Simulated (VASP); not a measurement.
# Timings for B48N47: PBEsol and HSE06

The system is a supercell of composition B48N47 with a charge of +1 per cell. A run at the HSE06 level (95 atoms, 1×1×1 shifted k mesh) took 46 min in VASP, with 1 MPI rank on an AMD EPYC 7R43 (Zen 3).

Cell: 95 atoms, edges of 7.623, 8.802 and 8.407 Å, angles of 90°, 5.94 Å³ per atom. Single points with forces and stress, computed with VASP 6.6.1. Settings: plane waves to 520 eV with PAW (B, N); a 1×1×1 shifted k mesh; no spin polarisation; symmetry off.

| Method | Largest force (eV/Å) | Wall time | Hardware | Notes |
| --- | --- | --- | --- | --- |
| PBEsol | 0.105 | 19 min | 1 MPI rank, AMD EPYC 7R13 (Zen 3) |  |
| HSE06 | 0.152 | 46 min | 1 MPI rank, AMD EPYC 7R43 (Zen 3) | PRECFOCK = Fast |
| HSE06 | 0.152 | 7.5 min | 1 × NVIDIA H100 + 1 MPI rank, AMD EPYC 7R13 (Zen 3) | PRECFOCK = Fast |

No ratio to PBEsol is drawn for HSE06 (CPU) or HSE06 (GPU), since the runs differ in hardware and settings. The times of HSE06 (CPU) and HSE06 (GPU) include a first step with PBE, which took 8.9 min and 86 s. A busy host probably lengthened the runs of HSE06 (CPU) and HSE06 (GPU).

Each step of the HSE06 (CPU) run was launched with `mpirun -np 1 vasp_std > vasp.out`.

Times are wall-clock times, each measured once on a host shared with other jobs, which makes it rough. Other jobs may have used the GPU too. The 1×1×1 mesh is coarse, and a denser one would cost more. Results belong to these settings; their convergence is not shown here.
